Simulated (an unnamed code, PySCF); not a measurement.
# The cost of calculations on C3H6O2

C3H6O2 (SMILES OC1COC1) has 11 atoms, and is taken here as neutral and with spin multiplicity 1. A run at the CCSD(T)/def2-TZVPP level (239 basis functions) needed 52 s in the unnamed code, on 4 threads of an Intel Xeon Platinum 8581C (Emerald Rapids).

Neighbour distances: C–O 1.40 to 1.43 Å, C–C 1.52 to 1.54 Å, O–H 0.96 Å, C–H 1.09 to 1.10 Å. Single points, run with the unnamed code. Each run used 4 threads of an Intel Xeon Platinum 8581C (Emerald Rapids).

| Method | Basis | Energy (hartree) | Correlation energy (hartree) | HOMO–LUMO gap (eV) | Dipole (D) | Wall time | Notes |
| --- | --- | --- | --- | --- | --- | --- | --- |
| PBE-D4 | def2-TZVPP (239 functions) | −268.12634 | – | 5.50 | 2.40 | 1.2 s | also forces |
| r²SCAN-D4 | def2-TZVPP (239 functions) | −268.28829 | – | 6.49 | 2.46 | 1.9 s | also forces |
| PBE0-D4 | def2-TZVPP (239 functions) | −268.13970 | – | 7.99 | – | 1.3 s |  |
| ωB97M-V | def2-TZVPP (239 functions) | −268.33355 | – | 11.87 | 2.52 | 4.3 s | also forces |
| ωB97X-V | def2-TZVPP (239 functions) | −268.35366 | – | 12.41 | – | 3.1 s |  |
| B2PLYP | def2-TZVPP (239 functions) | −268.22664 | – | – | – | 2.6 s | 5 frozen orbitals |
| MP2 | def2-QZVPP (465 functions) | −267.93466 | −1.04482 | – | – | 12 s | 5 frozen orbitals |
| CCSD(T) | def2-TZVPP (239 functions) | −267.92091 | −1.04349 | – | – | 52 s | 5 frozen orbitals |

With matching settings and hardware, r²SCAN-D4/def2-TZVPP took about 1.6 times as long as PBE-D4/def2-TZVPP, and ωB97M-V/def2-TZVPP about 3.4 times. No ratio to PBE-D4/def2-TZVPP is drawn for the other higher levels, since the runs differ in settings.

Another geometry was used too. Neighbour distances: C–O 1.39 to 1.43 Å, C–C 1.54 Å, O–H 0.97 Å, C–H 1.09 to 1.10 Å. TDDFT calculations with polarisability, run with PySCF 2.14.0 (with in-house routines). Settings: def2-SVPD (154 functions); density fitting.

| Method | Lowest singlet excitation (eV) | HOMO–LUMO gap (eV) | Notes |
| --- | --- | --- | --- |
| BP86 | 5.98 | 5.95 | 3 singlets and 2 triplets; Tamm–Dancoff |
| PBE0 | 6.87 | 8.05 | 6 singlets and 2 triplets; also fields on a grid |

The CCSD(T)/def2-TZVPP run was launched with `dft run in.yaml --threads 4 --pin off --events-out ev --progress --plain --max-ram 10444MiB`.

Times are wall-clock times, each measured once on a shared host, where other jobs can slow it. The unnamed code was a development build of December 2026, and later builds may differ in speed. Unless noted, its times include a search for a lower state from other starts. Results belong to these settings; their convergence is not shown here.
